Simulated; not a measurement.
# What PBE and r²SCAN cost for Tl2Sn2S5

The system is a crystal of composition Tl2Sn2S5. A run at the r²SCAN level (18 atoms, 5×5×3 k mesh) took 2.4 min, on 1 thread of an Intel Xeon Platinum 8375C (Ice Lake). Every run below took under five minutes.

Cell: 18 atoms, space group C2/c, edges of 6.844, 6.844 and 11.581 Å, angles of 105.1°, 105.1° and 69.5°, 26.76 Å³ per atom. Single points with forces and stress, computed with an electronic-structure code. Settings: no spin polarisation.

| Method | Basis | k mesh | Gap (eV) | Pressure (GPa) | Largest force (eV/Å) | Wall time | Hardware | Notes |
| --- | --- | --- | --- | --- | --- | --- | --- | --- |
| PBE | PAW, 420 eV | 4×4×2 | 1.47 | 1.6 | 0.232 | 9.5 s | 4 threads, Arm Neoverse V2 |  |
| r²SCAN | PAW, 500 eV | 5×5×3 | 1.73 | 0.0 | 0.018 | 2.4 min | 1 thread, Intel Xeon Platinum 8375C (Ice Lake) | also populations and field gradients |

No cost ratio is given, since the runs differ in hardware and settings.

The r²SCAN run was launched with `dft run input.yaml --threads 1 --pin off --max-ram 2560MiB --backend cpu --events-out ev --progress --plain --runs-dir out`.

Each time is the wall time of a single run on a shared host, where other jobs can slow it. The program was a development build of December 2026, and later builds may differ in speed. Gaps are read on the k mesh, which can miss the band edges. Results belong to these settings; their convergence is not shown here.
